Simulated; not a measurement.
# BSiNH8: results and run times by method

BSiNH8 has 11 atoms, and is taken here as neutral and with spin multiplicity 1. A run at the CCSD(T)/def2-TZVPP level (216 basis functions) took 87 s, on 2 threads of an Arm Neoverse V1.

Neighbour distances include: B–Si 2.02 Å, B–N 1.63 Å, Si–H 1.49 to 1.50 Å, N–H 1.02 Å. The geometry need not be a minimum. Single points, run with an electronic-structure code. Each one ran with 2 threads of an Arm Neoverse V1.

| Method | Basis | Energy (hartree) | Correlation energy (hartree) | HOMO–LUMO gap (eV) | Wall time | Notes |
| --- | --- | --- | --- | --- | --- | --- |
| LDA | def2-TZVPP (216 functions) | −371.97703 | – | – | 1.6 s |  |
| PBE-D4 | def2-TZVPP (216 functions) | −373.67508 | – | – | 2.6 s |  |
| B97M-V | def2-TZVPP (216 functions) | −373.87419 | – | – | 12 s |  |
| r²SCAN-D4 | def2-TZVPP (216 functions) | −373.86664 | – | – | 5.5 s |  |
| HF | STO-3G (27 functions) | −368.36465 | – | – | 0.10 s |  |
| B3LYP-D4 | def2-TZVPP (216 functions) | −373.99361 | – | – | 3.2 s |  |
| PBE0-D4 | def2-TZVPP (216 functions) | −373.72271 | – | 6.55 | 3.3 s |  |
| ωB97M-V | def2-TZVPP (216 functions) | −373.86228 | – | – | 12 s |  |
| PBE-QIDH | def2-TZVPP (216 functions) | −373.62227 | – | – | 7.5 s | 7 frozen orbitals |
| MP2 | def2-QZVPP (424 functions) | −373.29449 | −0.52301 | – | 35 s | 7 frozen orbitals |
| RPA@PBE | def2-TZVPP (216 functions) | −373.61512 | −0.89301 | – | 6.5 s | 7 frozen orbitals |
| CCSD(T) | def2-TZVPP (216 functions) | −373.31769 | −0.55941 | – | 87 s | 7 frozen orbitals |

With matching settings and hardware, PBE-QIDH/def2-TZVPP took about 2.9 times as long as PBE-D4/def2-TZVPP, RPA@PBE/def2-TZVPP about 2.5 times and CCSD(T)/def2-TZVPP about 33 times. No ratio to PBE-D4/def2-TZVPP is drawn for MP2/def2-QZVPP, since the runs differ in settings.

The CCSD(T)/def2-TZVPP run was launched with `dft run in.yaml --threads 2 --pin off --events-out ev --progress --plain --max-ram 4352MiB`.

Each time is the wall time of a single run on a host shared with other jobs, which makes it rough. The program was a development build of December 2026, and later builds may differ in speed. Unless noted, its times include a search for a lower state from other starts. Results belong to these settings; their convergence is not shown here.
